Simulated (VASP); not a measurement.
# Ge2S3 at 2 levels of theory: results, times and hardware

The system is a crystal of composition Ge2S3. A relaxation of cell and atoms at the r²SCAN level (5 atoms, 6×6×4 k mesh) took 89 min in VASP, with 1 MPI rank on an AMD EPYC (Zen 5).

Starting cell: 5 atoms, space group P-3m1, edges of 4.152, 4.152 and 6.460 Å, angles of 90°, 90° and 120°, 19.29 Å³ per atom. Relaxations of cell and atoms, computed with VASP 6.6.1. Settings: a 6×6×4 k mesh; no spin polarisation.
- PBE (plane waves to 600 eV with PAW (Ge_d, S)): 14 min with 1 MPI rank on an Intel Xeon; relaxed volume 20.13 Å³/atom, no gap
- r²SCAN (plane waves to 550 eV with PAW (Ge_d, S)): 89 min with 1 MPI rank on an AMD EPYC (Zen 5); relaxed volume 19.50 Å³/atom, no gap

No ratio is drawn from the two times, since the runs differ in hardware and settings. The time of r²SCAN includes a first relaxation with PBE, which took 19 min.

Each step of the r²SCAN run was launched with `mpirun -np 1 vasp_std > vasp.out`.

Times are wall-clock times, each measured once on a shared host, where other jobs can slow it. Results belong to these settings; their convergence is not shown here.
